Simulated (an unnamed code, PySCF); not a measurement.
# What r²SCAN cost for C6H9O

C6H9O (SMILES COC1=CCC[CH+]1) has 16 atoms, and is taken here with a charge of +1 and with spin multiplicity 1. An NMR calculation at the CAM-B3LYP/pcSseg-1 level (164 basis functions) finished in PySCF, on 1 thread of an Arm Neoverse V2.

Neighbour distances: C–O 1.31 to 1.42 Å, C–C 1.40 to 1.52 Å, C–H 1.08 to 1.10 Å. Single points, computed with the unnamed code. Each run used 4 threads of an Arm Neoverse V1.
- r²SCAN-D4 (def2-SVP, 143 functions; no search from other starts): 2.1 s; energy −308.55610 hartree
- HF (STO-3G, 44 functions): 0.18 s; energy −303.27464 hartree

Neighbour distances: C–O 1.31 to 1.42 Å, C–C 1.40 to 1.52 Å, C–H 1.08 to 1.10 Å. NMR calculation with field gradients, computed with PySCF 2.14.0 (with in-house routines). Settings: pcSseg-1 (164 functions); density fitting; CAM-B3LYP. Result: mean C shielding 48.6 ppm, mean H shielding 26.16 ppm, HOMO–LUMO gap 6.12 eV.

The r²SCAN-D4/def2-SVP run was launched with `dft run input.yaml --threads 4 --pin off --max-ram 7830MiB --events-out events.jsonl --progress --plain --runs-dir runs`.

Times are wall-clock times, each measured once on a host shared with other jobs, which makes it rough. The times of the unnamed code are those of a development build of December 2026. Unless noted, its times include a search for a lower state from other starts. The results hold for the settings shown, and need not be converged.
